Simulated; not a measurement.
# BSi2H5Cl at 2 levels of theory: results, times and hardware

BSi2H5Cl has 9 atoms, and is taken here with a charge of +1 and with spin multiplicity 3, which need not be its ground state. A run at the PBE0/def2-TZVPD level (214 basis functions) took 58 s, on 1 thread of an AMD EPYC (Zen 3). Every run below took under a minute.

Neighbour distances include: Si–Cl 2.37 Å, Si–Si 2.36 Å, B–Cl 1.84 Å, B–Si 2.03 Å. Single point, computed with an electronic-structure code. Settings: def2-TZVPD (214 functions); unrestricted. PBE0 took 58 s on 1 thread of an AMD EPYC (Zen 3). Result: energy −1066.23389 hartree.

Neighbour distances include: Si–Cl 2.37 Å, Si–Si 2.36 Å, B–Cl 1.84 Å, B–Si 2.03 Å. Single point, computed with an electronic-structure code. Settings: def2-SVP (93 functions); unrestricted; no search from other starts. r²SCAN-D4 took 11 s on 1 thread of an AMD EPYC (Zen 3). Result: energy −1066.17752 hartree.

The PBE0/def2-TZVPD run was launched with `dft run input.yaml --threads 1 --pin off --max-ram 2610MiB --events-out events.jsonl --progress --plain --runs-dir runs`.

Times are wall-clock times, each measured once on a host shared with other jobs, which makes it rough. The program was a development build of December 2026, and later builds may differ in speed. Unless noted, its times include a search for a lower state from other starts. Results belong to these settings; their convergence is not shown here.
